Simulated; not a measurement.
# HfN2: results and run times by method

HfN2 has 3 atoms, and is taken here with a charge of +1 and with spin multiplicity 6, which need not be its ground state. A run at the CCSDT(Q)/def2-TZVPP level (118 basis functions) needed 2.0 min, on one NVIDIA H100 GPU and 2 threads of an AMD EPYC 7R13 (Zen 3).

Neighbour distances: Hf–N 1.98 Å, N–N 1.35 Å. Single points, computed with an electronic-structure code. Settings: def2-TZVPP (118 functions); unrestricted; core potential.

| Method | Energy (hartree) | Correlation energy (hartree) | Wall time | Hardware | Notes |
| --- | --- | --- | --- | --- | --- |
| PBE | −156.91489 | – | 12 s | 1 × NVIDIA H100 + 2 threads, AMD EPYC 7R13 (Zen 3) |  |
| B97M-V | −157.00725 | – | 21 s | 1 × NVIDIA H100 + 2 threads, AMD EPYC 7R13 (Zen 3) |  |
| r²SCAN | −156.99140 | – | 14 s | 1 × NVIDIA H100 + 2 threads, AMD EPYC 7R13 (Zen 3) | also forces |
| HF | −156.00508 | – | 17 s | 1 thread, AMD EPYC 7R13 (Zen 3) |  |
| B3LYP | −157.02802 | – | 6.5 s | 1 × NVIDIA H100 + 2 threads, AMD EPYC 7R13 (Zen 3) |  |
| PBE0 | −156.88064 | – | 12 s | 1 × NVIDIA H100 + 2 threads, AMD EPYC 7R13 (Zen 3) | also forces |
| ωB97M-V | −156.89604 | – | 21 s | 1 × NVIDIA H100 + 2 threads, AMD EPYC 7R13 (Zen 3) | also forces |
| B2PLYP | −156.76130 | – | 9.0 s | 1 × NVIDIA H100 + 2 threads, AMD EPYC 7R13 (Zen 3) | 6 frozen orbitals |
| RPA@PBE | −156.57662 | −0.63160 | 12 s | 1 × NVIDIA H100 + 2 threads, AMD EPYC 7R13 (Zen 3) | 6 frozen orbitals |
| CCSD(T) | −156.37372 | −0.36864 | 34 s | 1 × NVIDIA H100 + 2 threads, AMD EPYC 7R13 (Zen 3) | 6 frozen orbitals; also forces |
| CCSDT(Q) | −156.37696 | −0.37188 | 2.0 min | 1 × NVIDIA H100 + 2 threads, AMD EPYC 7R13 (Zen 3) | 6 frozen orbitals |

No ratio to PBE is drawn for the higher levels, because of different settings or searches for a lower state. CCSDT(Q) lies 3.24 millihartree below CCSD(T).

The CCSDT(Q) run was launched with `dft run in.yaml --threads 2 --pin off --events-out ev --progress --plain --max-ram 24576MiB --backend cuda --devices 0, --max-vram 18GiB`.

Each time is the wall time of a single run on a host shared with other jobs, which makes it rough. Other jobs may have used the GPU too. The times of the program are those of a development build of December 2026. Unless noted, its times include a search for a lower state from other starts. The results hold for the settings shown, and need not be converged.
